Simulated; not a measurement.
# The cost of calculations on MgSi2H5

MgSi2H5 has 8 atoms, and is taken here with a charge of +1 and with spin multiplicity 1. A run at the r²SCAN-D4/def2-SVP level (79 basis functions) finished in 6.6 s, on 1 thread of an Intel Xeon at 2.5 GHz (Skylake/Cascade Lake). Every run below took under ten seconds.

Neighbour distances: Si–Si 2.36 Å, Si–H 1.47 to 1.51 Å, Mg–H 1.60 to 1.66 Å. No bond of normal length joins MgH2 and Si2H3, which come within 2.88 Å. Single points, run with an electronic-structure code. Hardware for each run: 1 thread of an Intel Xeon at 2.5 GHz (Skylake/Cascade Lake).

| Method | Basis | Energy (hartree) | Wall time | Notes |
| --- | --- | --- | --- | --- |
| r²SCAN-D4 | def2-SVP (79 functions) | −781.25839 | 6.6 s | no search from other starts |
| HF | STO-3G (32 functions) | −770.87760 | 0.71 s |  |

No ratio is drawn from the two times, since the runs differ in settings.

The r²SCAN-D4/def2-SVP run was launched with `dft run input.yaml --threads 1 --pin off --max-ram 2610MiB --events-out events.jsonl --progress --plain --runs-dir runs`.

Times are wall-clock times, each measured once on a host shared with other jobs, which makes it rough. The times of the program are those of a development build of December 2026. Unless noted, its times include a search for a lower state from other starts. Results belong to these settings; their convergence is not shown here.
